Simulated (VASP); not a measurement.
MgNi3Te4: results and run times by method

The system is a crystal of composition MgNi3Te4. A run at the r²SCAN level (8 atoms, 12×12×4 k mesh) finished in 28 min in VASP, with 1 MPI rank on an Intel Xeon.

Cell: 8 atoms, space group P-3m1, edges of 4.102, 4.102 and 11.235 Å, angles of 90°, 90° and 120°, 20.46 Å³ per atom. Single points with forces and stress, computed with VASP 6.6.1. Settings: a 12×12×4 k mesh; no spin polarisation.

Method  Basis                     Gap (eV)  Pressure (GPa)  Largest force (eV/Å)  Wall time  Hardware                                 Notes
LDA     PAW (Mg, Ni, Te), 600 eV  none      −6.5            0.275                 8.3 min    1 MPI rank, Intel Xeon (Emerald Rapids)  also fields on a grid
PBE     PAW (Mg, Ni, Te), 600 eV  none      −0.1            0.013                 7.6 min    1 MPI rank, Intel Xeon (Emerald Rapids)  also fields on a grid
r²SCAN  PAW (Mg, Ni, Te), 660 eV  none      −1.5            0.107                 28 min     1 MPI rank, Intel Xeon

No ratio to PBE is drawn for r²SCAN, since the runs differ in hardware and settings. The time of r²SCAN includes a first step with PBE, which took 8.2 min.

Each step of the r²SCAN run was launched with:
    mpirun -np 1 vasp_std > vasp.out

Times are wall-clock times, each measured once on a host shared with other jobs, which makes it rough. Results belong to these settings; their convergence is not shown here.
